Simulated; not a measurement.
# C9H10: results and run times by method

C9H10 (SMILES c1ccc(C2CC2)cc1) has 19 atoms, and is taken here as neutral and with spin multiplicity 3, which need not be its ground state. A run at the B3LYP-D4/def2-TZVP level (339 basis functions) took 65 s, on 4 threads of an Arm Neoverse N1. Every run below took under five minutes.

Neighbour distances: C–C 1.39 to 1.51 Å, C–H 1.08 Å. Single point with forces, run with an electronic-structure code. Settings: def2-TZVP (339 functions); unrestricted. B3LYP-D4 took 65 s on 4 threads of an Arm Neoverse N1. Result: energy −348.95729 hartree, dipole 1.08 D.

Another geometry was used too. Neighbour distances: C–C 1.38 to 1.51 Å, C–H 1.08 Å. Single point, run with an electronic-structure code. Settings: def2-SVP (176 functions); unrestricted; no search from other starts. r²SCAN-D4 took 5.4 s on 2 threads of an Intel Xeon 6975P-C (Granite Rapids). Result: energy −348.34086 hartree.

The B3LYP-D4/def2-TZVP run was launched with `dft run input.yaml --threads 4 --pin off --max-ram 11264MiB --backend cpu --events-out ev --progress --plain --runs-dir out`.

Each time is the wall time of a single run on a host shared with other jobs, which makes it rough. The program was a development build of December 2026, and later builds may differ in speed. Unless noted, its times include a search for a lower state from other starts. The results hold for the settings shown, and need not be converged.
